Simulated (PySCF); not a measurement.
# What B97-2 and PBE0 cost for C10H9O3Sc

C10H9O3Sc has 23 atoms, and is taken here as neutral and with spin multiplicity 1. An NMR calculation at the PBE0/pcSseg-1 level (311 basis functions) finished in 88 s in PySCF, on 1 thread of an Intel Xeon 6975P-C (Granite Rapids). Every run below took under five minutes.

Neighbour distances include: Sc–O 1.79 to 1.87 Å, Sc–C 2.66 to 2.96 Å, C–O 1.33 Å, C–C 1.37 to 1.45 Å. NMR calculations with field gradients, run with PySCF 2.14.0 (with in-house routines). Settings: density fitting. Each one ran with 1 thread of an Intel Xeon 6975P-C (Granite Rapids).

| Method | Basis | Mean C shielding (ppm) | Mean H shielding (ppm) | HOMO–LUMO gap (eV) | Wall time |
| --- | --- | --- | --- | --- | --- |
| B97-2 | STO-3G (92 functions) | 128.3 | 26.91 | 4.36 | 18 s |
| PBE0 | pcSseg-1 (311 functions) | 53.3 | 25.16 | 4.38 | 88 s |

No ratio is drawn from the two times, since the runs differ in settings.

Each time is the wall time of a single run on a host shared with other jobs, which makes it rough. The results hold for the settings shown, and need not be converged.
